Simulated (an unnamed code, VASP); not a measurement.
# How long does r²SCAN take for LiPdF3?

The system is a crystal of composition LiPdF3. A relaxation of cell and atoms at the r²SCAN+rVV10 level (5 atoms, 6×6×6 k mesh) needed 45 s in the unnamed code, on 2 threads of an Intel Xeon at 2.5 GHz (Skylake/Cascade Lake).

Starting cell: 5 atoms, space group Pm-3m, edges of 4.177 Å, angles of 90°, 14.57 Å³ per atom. Relaxation of cell and atoms, computed with the unnamed code. Further output: fields on a grid. Settings: plane waves to 500 eV with PAW; a 6×6×6 k mesh; no spin polarisation. r²SCAN+rVV10 took 45 s on 2 threads of an Intel Xeon at 2.5 GHz (Skylake/Cascade Lake). Result: relaxed volume 14.63 Å³/atom, no gap.

The cell is the same as at the start above. Single point, run with VASP 6.6.1. Settings: plane waves to 750 eV with PAW (F, Li_sv, Pd); a 6×6×6 k mesh; no spin polarisation; PBEsol. Result: no gap, pressure −0.1 GPa.

The r²SCAN+rVV10 run was launched with `dft run input.yaml --threads 2 --pin off --max-ram 2211MiB --backend cpu --events-out ev --progress --plain --runs-dir out`.

Each time is the wall time of a single run on a host shared with other jobs, which makes it rough. The unnamed code was a development build of December 2026, and later builds may differ in speed. Results belong to these settings; their convergence is not shown here.
